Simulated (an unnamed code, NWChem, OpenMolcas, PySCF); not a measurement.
# What PBE and CCSD(T) cost for C2H6AlF

C2H6AlF (SMILES [CH3][Al]([CH3])[F]) has 10 atoms, and is taken here as neutral and with spin multiplicity 1.

Neighbour distances: Al–F 1.66 Å, Al–C 1.94 Å, C–H 1.09 to 1.10 Å. Single points, run with the unnamed code. Settings: def2-SVP (90 functions). Each one ran with 1 thread of an Intel Xeon Platinum 8488C (Sapphire Rapids).

| Method | Energy (hartree) | Correlation energy (hartree) | HOMO–LUMO gap (eV) | Wall time | Notes |
| --- | --- | --- | --- | --- | --- |
| BLYP | −421.90333 | – | 5.51 | 6.6 s |  |
| PBE | −421.61494 | – | 5.58 | 8.4 s |  |
| r²SCAN | −421.84945 | – | 6.25 | 9.6 s |  |
| HF | −420.46333 | – | 13.70 | 2.4 s |  |
| B3LYP | −421.99661 | – | 7.22 | 8.7 s |  |
| PBE0 | −421.66063 | – | 7.72 | 10 s |  |
| ωB97M-V | −421.87282 | – | 11.61 | 60 s |  |
| B2PLYP | −421.67814 | – | – | 14 s | 8 frozen orbitals |
| MP2 | −421.00524 | −0.54191 | – | 2.8 s | 8 frozen orbitals |
| RPA@PBE | −421.31595 | −0.88365 | – | 13 s | 8 frozen orbitals |
| CCSD(T) | −421.05855 | −0.59521 | – | 22 s | 8 frozen orbitals |

With matching settings and hardware, B2PLYP took about 1.6 times as long as PBE, MP2 about 0.33 times and RPA@PBE about 1.5 times. A ratio under one can come from fewer iterations or a quieter host. No ratio to PBE is drawn for CCSD(T), since the runs differ in settings. MP2 gives 91 % of the correlation energy of CCSD(T).

The geometry is the same as above. Single points, run with OpenMolcas 26.06. Settings: def2-SVP (90 functions). Each run used 1 thread of an Arm Neoverse V2.

| Method | Energy (hartree) | Correlation energy (hartree) | HOMO–LUMO gap (eV) | Dipole (D) | Notes |
| --- | --- | --- | --- | --- | --- |
| PBE | −421.61494 | – | 5.58 | 1.75 | also forces |
| r²SCAN | −421.84946 | – | 6.25 | 1.80 | also forces |
| HF | −420.46333 | – | 13.70 | 1.98 | also forces |
| B3LYP | −421.99661 | – | 7.22 | 1.81 | also forces |
| B2PLYP | −421.67814 | – | – | – | 8 frozen orbitals |
| MP2 | −421.00524 | −0.54191 | – | – | 8 frozen orbitals |
| CCSD(T) | −421.05855 | −0.59521 | – | – | 8 frozen orbitals |

MP2 gives 91 % of the correlation energy of CCSD(T).

The geometry is the same as above. Single points, computed with NWChem 7.3.0. Settings: def2-SVP (90 functions). Each one ran with 1 thread of an AMD EPYC 9R45 (Zen 5).

| Method | Energy (hartree) | Correlation energy (hartree) | HOMO–LUMO gap (eV) | Dipole (D) | Notes |
| --- | --- | --- | --- | --- | --- |
| PBE | −421.61494 | – | – | – | also forces |
| HF | −420.46333 | – | 13.70 | 1.98 | also forces |
| PBE0 | −421.66063 | – | 7.72 | 1.87 | also forces |
| MP2 | −421.00524 | −0.54191 | – | – | 8 frozen orbitals; also forces |
| CCSD(T) | −421.05855 | −0.59521 | – | – | 8 frozen orbitals |

MP2 gives 91 % of the correlation energy of CCSD(T).

Neighbour distances: Al–F 1.66 Å, Al–C 1.94 Å, C–H 1.09 to 1.10 Å. Single points, run with PySCF 2.14.0. Settings: def2-TZVPP (219 functions); density fitting. Each run used 4 threads of an Intel Xeon 6975P-C (Granite Rapids).

| Method | Energy (hartree) | Correlation energy (hartree) | HOMO–LUMO gap (eV) | Dipole (D) | Notes |
| --- | --- | --- | --- | --- | --- |
| PBE-D4 | −421.92878 | – | 5.56 | 1.84 |  |
| r²SCAN-D4 | −422.15876 | – | 6.22 | 1.84 |  |
| B3LYP-D4 | −422.31787 | – | 7.17 | 1.86 |  |
| PBE-QIDH | −421.85553 | – | – | – | 8 frozen orbitals |
| MP2 | −421.45537 | −0.68965 | – | – | 8 frozen orbitals |
| CCSD(T) | −421.51382 | −0.74809 | – | – | 8 frozen orbitals |

MP2 gives 92 % of the correlation energy of CCSD(T).

The CCSD(T)/def2-TZVPP run was launched with `python input.py`.

Times are wall-clock times, each measured once on a shared host, where other jobs can slow it. The times of the unnamed code are those of a development build of December 2026. Unless noted, its times include a search for a lower state from other starts. The results hold for the settings shown, and need not be converged.
